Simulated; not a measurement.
# Timings for NaTl3F6: PBE, r²SCAN and more

The system is a crystal of composition NaTl3F6. A relaxation of cell and atoms at the r²SCAN level (10 atoms, 6×6×6 k mesh) needed 87 s, on 1 thread of an Arm Neoverse V1.

Starting cell: 10 atoms, space group Fm-3m, edges of 6.187 Å, angles of 60°, 16.74 Å³ per atom. Relaxations of cell and atoms, run with an electronic-structure code. Settings: no spin polarisation.
- PBE (plane waves to 420 eV with PAW; 4×4×4 mesh): 16 s on 1 thread of an Intel Xeon 6975P-C (Granite Rapids); relaxed volume 18.06 Å³/atom, gap 3.58 eV
- PBEsol (plane waves to 420 eV with PAW; 4×4×4 mesh): 3.9 s on 4 threads of an Arm Neoverse V2; relaxed volume 16.91 Å³/atom, gap 3.56 eV
- r²SCAN (plane waves to 500 eV with PAW; 6×6×6 mesh): 87 s on 1 thread of an Arm Neoverse V1; relaxed volume 16.88 Å³/atom, gap 4.05 eV

No ratio to PBE is drawn for r²SCAN, since the runs differ in hardware and settings.

The r²SCAN run was launched with `dft run input.yaml --threads 1 --pin off --max-ram 2560MiB --backend cpu --events-out ev --progress --plain --runs-dir out`.

Times are wall-clock times, each measured once on a host shared with other jobs, which makes it rough. The program was a development build of December 2026, and later builds may differ in speed. Gaps are read on the k mesh, which can miss the band edges. Results belong to these settings; their convergence is not shown here.
